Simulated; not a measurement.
# NaGa at 12 levels of theory: results, times and hardware

NaGa has 2 atoms, and is taken here with a charge of −1 and with spin multiplicity 6, which need not be its ground state. A run at the full CI/aug-cc-pVDZ level (63 basis functions) needed 62 s, on 1 thread of an Arm Neoverse V1. Every run below took under five minutes.

Neighbour distances: Na–Ga 2.84 Å. Single points, run with an electronic-structure code. Settings: aug-cc-pVDZ (63 functions). Each run used 1 thread of an Arm Neoverse V1.

| Method | Energy (hartree) | Correlation energy (hartree) | Wall time | Notes |
| --- | --- | --- | --- | --- |
| PBE | −2086.52895 | – | 13 s | unrestricted |
| r²SCAN | −2086.90999 | – | 32 s | unrestricted; also forces |
| HF | −2084.97781 | – | 2.4 s | unrestricted |
| B3LYP | −2086.99404 | – | 18 s | unrestricted |
| BHLYP | −2086.90183 | – | 16 s | unrestricted |
| ωB97X-V | −2086.70940 | – | 19 s | unrestricted |
| B2PLYP | −2086.40473 | – | 22 s | 19 frozen orbitals; unrestricted |
| MP2 | −2100.21993 | −0.01716 | 4.3 s | 19 frozen orbitals; unrestricted; scalar-relativistic |
| RPA@PBE | −2085.03609 | −0.07641 | 17 s | 19 frozen orbitals; unrestricted |
| CCSD(T) | −2085.00336 | −0.02555 | 15 s | 19 frozen orbitals; unrestricted; also forces |
| CCSDT(Q) | −2085.00360 | −0.02579 | 28 s | 19 frozen orbitals; unrestricted |
| full CI | −2085.00220 | – | 62 s | 19 frozen orbitals; restricted open-shell |

No ratio to PBE is drawn for the higher levels, because of different settings or searches for a lower state. The highest filled level lies above zero in at least one run, where the extra charge is then held only by the finite basis. CCSDT(Q) lies 0.24 millihartree below CCSD(T).

The full CI run was launched with `dft run in.yaml --threads 1 --pin off --events-out ev --progress --plain --max-ram 2393MiB`.

Each time is the wall time of a single run on a shared host, where other jobs can slow it. The program was a development build of December 2026, and later builds may differ in speed. Unless noted, its times include a search for a lower state from other starts. The results hold for the settings shown, and need not be converged.
